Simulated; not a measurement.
What PBE and r²SCAN cost for Hf2N2Se

The system is a crystal of composition Hf2N2Se. A relaxation of cell and atoms at the r²SCAN level (5 atoms, 9×9×4 k mesh) needed 99 s, on 1 thread of an Arm Neoverse V1.

Starting cell: 5 atoms, space group P-3m1, edges of 3.631, 3.631 and 6.660 Å, angles of 90°, 90° and 120°, 15.21 Å³ per atom. Relaxations of cell and atoms, run with an electronic-structure code. Settings: a 9×9×4 k mesh; no spin polarisation.

Method  Basis        Relaxed volume (Å³/atom)  Gap (eV)  Wall time  Hardware
PBE     PAW, 420 eV  15.21                     0.63      31 s       1 thread, Arm Neoverse V2
r²SCAN  PAW, 500 eV  14.98                     0.94      99 s       1 thread, Arm Neoverse V1

No cost ratio is given, since the runs differ in hardware and settings.

The r²SCAN run was launched with:
    dft run input.yaml --threads 1 --pin off --max-ram 2560MiB --backend cpu --events-out ev --progress --plain --runs-dir out

Times are wall-clock times, each measured once on a host shared with other jobs, which makes it rough. The program was a development build of December 2026, and later builds may differ in speed. Gaps are read on the k mesh, which can miss the band edges. Results belong to these settings; their convergence is not shown here.
